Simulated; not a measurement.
# How long does r²SCAN take for MgCu4ZnSn2S8?

The system is a periodic cell of composition MgCu4ZnSn2S8. A run at the r²SCAN level (32 atoms, 6×6×4 k mesh) finished in 5.9 min, on 8 threads of an Arm Neoverse V2.

Cell: 32 atoms, space group C2, edges of 7.634, 7.635 and 10.873 Å, angles of 90°, 19.80 Å³ per atom. Single points with forces, stress and bands on a path, computed with an electronic-structure code. Settings: a 6×6×4 k mesh; no spin polarisation. Each one ran with 8 threads of an Arm Neoverse V2.

| Method | Basis | Gap (eV) | Pressure (GPa) | Largest force (eV/Å) | Wall time | Notes |
| --- | --- | --- | --- | --- | --- | --- |
| PBEsol | PAW, 420 eV | 0.19 | 0.0 | 0.002 | 11 min |  |
| r²SCAN | PAW, 500 eV | 0.52 | 1.4 | 0.271 | 5.9 min | also fields on a grid |

No cost ratio is given, since the runs differ in settings.

The r²SCAN run was launched with `dft run input.yaml --threads 8 --pin off --max-ram 22528MiB --backend cpu --events-out ev --progress --plain --runs-dir out`.

Times are wall-clock times, each measured once on a shared host, where other jobs can slow it. The program was a development build of December 2026, and later builds may differ in speed. Gaps are read on the k mesh, which can miss the band edges. Results belong to these settings; their convergence is not shown here.
